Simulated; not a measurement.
# Timings for NaZrCl3: PBE and r²SCAN

The system is a crystal of composition NaZrCl3. A run at the r²SCAN level (10 atoms, 6×6×6 k mesh) needed 3.7 min, on 1 thread of an Intel Xeon 6975P-C (Granite Rapids). Every run below took under five minutes.

Cell: 10 atoms, space group P6_322, edges of 7.293, 7.293 and 5.572 Å, angles of 90°, 90° and 120°, 25.66 Å³ per atom. Single points with forces, stress, bands on a path, DOS, Bader charges, populations and fields on a grid, run with an electronic-structure code. Settings: a 6×6×6 k mesh; no spin polarisation. Each one ran with 1 thread of an Intel Xeon 6975P-C (Granite Rapids).

| Method | Basis | Gap (eV) | Pressure (GPa) | Largest force (eV/Å) | Wall time |
| --- | --- | --- | --- | --- | --- |
| PBE | PAW, 420 eV | none | 0.0 | 0.002 | 2.4 min |
| r²SCAN | PAW, 500 eV | none | −0.9 | 0.040 | 3.7 min |

No ratio is drawn from the two times, since the runs differ in settings.

The r²SCAN run was launched with `dft run input.yaml --threads 1 --pin off --max-ram 2560MiB --backend cpu --events-out ev --progress --plain --runs-dir out`.

Each time is the wall time of a single run on a shared host, where other jobs can slow it. The program was a development build of December 2026, and later builds may differ in speed. The results hold for the settings shown, and need not be converged.
